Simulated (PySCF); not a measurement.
# C6H10OS: results and run times by method

C6H10OS (SMILES COC(=S)CC1CC1) has 18 atoms, and is taken here as neutral and with spin multiplicity 1. An NMR calculation at the PBE0/pcSseg-1 level (193 basis functions) took 24 s in PySCF, on 1 thread of an Arm Neoverse V2. Every run below took under a minute.

Neighbour distances: C–S 1.63 Å, C–O 1.32 to 1.41 Å, C–C 1.50 to 1.52 Å, C–H 1.08 to 1.09 Å. NMR calculations with field gradients, computed with PySCF 2.14.0 (with in-house routines). Settings: density fitting. Each run used 1 thread of an Arm Neoverse V2.
- PBE0 (pcSseg-1, 193 functions): 24 s; mean C shielding 123.5 ppm, mean H shielding 29.63 ppm, HOMO–LUMO gap 5.27 eV
- mPW1PW91 (3-21G, 96 functions): 8.5 s; mean C shielding 151.8 ppm, mean H shielding 30.86 ppm, HOMO–LUMO gap 5.40 eV

No ratio is drawn from the two times, since the runs differ in settings.

Each time is the wall time of a single run on a host shared with other jobs, which makes it rough. The results hold for the settings shown, and need not be converged.
